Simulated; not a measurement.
B7N6: results and run times by method

B7N6 has 13 atoms, and is taken here with a charge of +1 and with spin multiplicity 1. A run at the CCSD(T)/def2-SVP level (182 basis functions) took 1.8 min, on 6 threads of an Intel Xeon at 2.5 GHz, building on an earlier run. Every run below took under five minutes.

Neighbour distances: B–N 1.28 to 1.36 Å, B–B 1.64 Å. Single points, computed with an electronic-structure code. Settings: no search from other starts. Hardware for each run: 6 threads of an Intel Xeon at 2.5 GHz.

Method     Basis                      Energy (hartree)  Correlation energy (hartree)  HOMO–LUMO gap (eV)  Wall time  Notes
PBE-D4     def2-SVP (182 functions)   −501.52695        –                             2.56                3.2 s      started from an earlier run
r²SCAN-D4  def2-TZVP (403 functions)  −502.40843        –                             2.81                15 s       started from an earlier run
HF         STO-3G (65 functions)      −493.21929        –                             11.20               0.86 s
PBE0-D4    def2-SVP (182 functions)   −501.54208        –                             4.45                4.7 s      started from an earlier run
CCSD(T)    def2-SVP (182 functions)   −500.71457        −1.49323                      –                   1.8 min    13 frozen orbitals; started from an earlier run

No ratio to PBE-D4/def2-SVP is drawn for r²SCAN-D4/def2-TZVP, PBE0-D4/def2-SVP or CCSD(T)/def2-SVP, because of different settings or a start from an earlier run.

The CCSD(T)/def2-SVP run was launched with:
    dft run in.yaml --threads 6 --pin off --events-out ev --progress --plain --max-ram 7833MiB

Times are wall-clock times, each measured once on a shared host, where other jobs can slow it. The program was a development build of December 2026, and later builds may differ in speed. The results hold for the settings shown, and need not be converged.
